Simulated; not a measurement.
# What PBE0 and PBE0-DH cost for C3H5Al

C3H5Al has 9 atoms, and is taken here with a charge of −1 and with spin multiplicity 2. A run at the PBE0-DH/cc-pVTZ-DK level (194 basis functions) took 6.5 s, on 2 threads of an AMD EPYC 7R13 (Zen 3). Every run below took under ten seconds.

Neighbour distances: Al–C 1.92 to 1.95 Å, C–C 1.22 Å, Al–H 1.58 Å, C–H 1.08 to 1.11 Å. Single point, run with an electronic-structure code. Settings: def2-TZVPD (199 functions); unrestricted; no search from other starts. PBE0 took 8.7 s on 2 threads of an Intel Xeon at 2.5 GHz (Skylake/Cascade Lake). Result: energy −359.47975 hartree.

Another geometry was used too. Neighbour distances: Al–C 1.91 to 1.94 Å, C–C 1.21 Å, Al–H 1.58 Å, C–H 1.07 to 1.10 Å. Single point, computed with an electronic-structure code. Settings: cc-pVTZ-DK (194 functions); unrestricted. PBE0-DH (8 frozen orbitals) took 6.5 s on 2 threads of an AMD EPYC 7R13 (Zen 3). Result: energy −359.93802 hartree.

The PBE0-DH/cc-pVTZ-DK run was launched with `dft run in.yaml --threads 2 --pin off --events-out ev --progress --plain --max-ram 20480MiB --backend cpu`.

Each time is the wall time of a single run on a host shared with other jobs, which makes it rough. The times of the program are those of a development build of December 2026. Unless noted, its times include a search for a lower state from other starts. Results belong to these settings; their convergence is not shown here.
